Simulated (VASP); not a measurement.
# Cs2AgCl4 at 2 levels of theory: results, times and hardware

The system is a crystal of composition Cs2AgCl4. A run at the r²SCAN level (7 atoms, 5×5×5 k mesh) finished in 7.2 min in VASP, with 1 MPI rank on an Intel Xeon.

Cell: 7 atoms, space group I4/mmm, edges of 9.003 Å, angles of 148.1°, 148.1° and 45.8°, 29.03 Å³ per atom. Single point with forces and stress, computed with VASP 6.6.1. Settings: plane waves to 520 eV with PAW (Ag, Cl, Cs_sv); an 8×8×8 k mesh; no spin polarisation. LDA took 22 min with 1 MPI rank on an Intel Xeon Platinum 8259CL (Cascade Lake). Result: no gap, pressure 0.0 GPa, largest force 0.056 eV/Å.

Another cell: 7 atoms, space group I4/mmm, edges of 5.222, 5.222 and 9.157 Å, angles of 73.4°, 73.4° and 90°, 32.65 Å³ per atom. Single point with forces, stress and fields on a grid, run with VASP 6.6.1. Settings: plane waves to 550 eV with PAW (Ag, Cl, Cs_sv); a 5×5×5 k mesh; no spin polarisation. r²SCAN took 7.2 min with 1 MPI rank on an Intel Xeon. Result: no gap, pressure 0.2 GPa, largest force 0.336 eV/Å.

The time of r²SCAN includes a first step with PBE, which took 2.3 min.

Each step of the r²SCAN run was launched with `mpirun -np 1 vasp_std > vasp.out`.

Each time is the wall time of a single run on a shared host, where other jobs can slow it. Results belong to these settings; their convergence is not shown here.
